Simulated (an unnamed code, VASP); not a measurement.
# WCl: results and run times by method

The system is a crystal of composition WCl. A run at the r²SCAN level (2 atoms, 11×11×10 k mesh) finished in 1.7 min in VASP, with 1 MPI rank on an Intel Xeon 6975P-C (Granite Rapids).

Starting cell: 2 atoms, space group P-6m2, edges of 3.139, 3.139 and 5.011 Å, angles of 90°, 90° and 120°, 21.37 Å³ per atom. Relaxation of cell and atoms, run with the unnamed code. Settings: plane waves to 420 eV with PAW; a 7×7×4 k mesh; no spin polarisation; PBE. Result: relaxed volume 16.03 Å³/atom, no gap.

Another cell: 2 atoms, space group P-6m2, edges of 3.583, 3.583 and 3.506 Å, angles of 90°, 90° and 120°, 19.49 Å³ per atom. Single point with forces, stress and fields on a grid, run with VASP 6.6.1. Settings: plane waves to 520 eV with PAW (Cl, W_sv); an 11×11×10 k mesh; no spin polarisation. r²SCAN took 1.7 min with 1 MPI rank on an Intel Xeon 6975P-C (Granite Rapids). Result: no gap, pressure −18.3 GPa.

The time of r²SCAN includes a first step with PBE, which took 18 s.

Each step of the r²SCAN run was launched with `mpirun -np 1 vasp_std > vasp.out`.

Each time is the wall time of a single run on a shared host, where other jobs can slow it. The unnamed code was a development build of December 2026. Results belong to these settings; their convergence is not shown here.
